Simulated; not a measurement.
# C8H14CuNO: results and run times by method

C8H14CuNO has 25 atoms, and is taken here with a charge of +1 and with spin multiplicity 2. A run at the PBE0-D4/def2-TZVP level (439 basis functions) finished in 48 s, on 4 threads of an Arm Neoverse V2. Every run below took under a minute.

Neighbour distances include: Cu–O 1.95 Å, Cu–N 1.92 Å, Cu–C 2.00 to 2.01 Å, C–O 1.28 Å. Single points, computed with an electronic-structure code. Settings: def2-TZVP (439 functions); unrestricted; no search from other starts. Each one ran with 4 threads of an Arm Neoverse V2.

| Method | Energy (hartree) | Wall time | Notes |
| --- | --- | --- | --- |
| BLYP-D4 | −2083.69759 | 50 s | started from an earlier run |
| PBE-D4 | −2082.95170 | 48 s | started from an earlier run |
| PBE0-D4 | −2082.97047 | 48 s |  |

No ratio to PBE-D4 is drawn for PBE0-D4, since the runs differ in settings.

The PBE0-D4 run was launched with `dft run in.yaml --threads 4 --pin off --events-out ev --progress --plain --max-ram 6963MiB`.

Each time is the wall time of a single run on a host shared with other jobs, which makes it rough. The times of the program are those of a development build of December 2026. The results hold for the settings shown, and need not be converged.
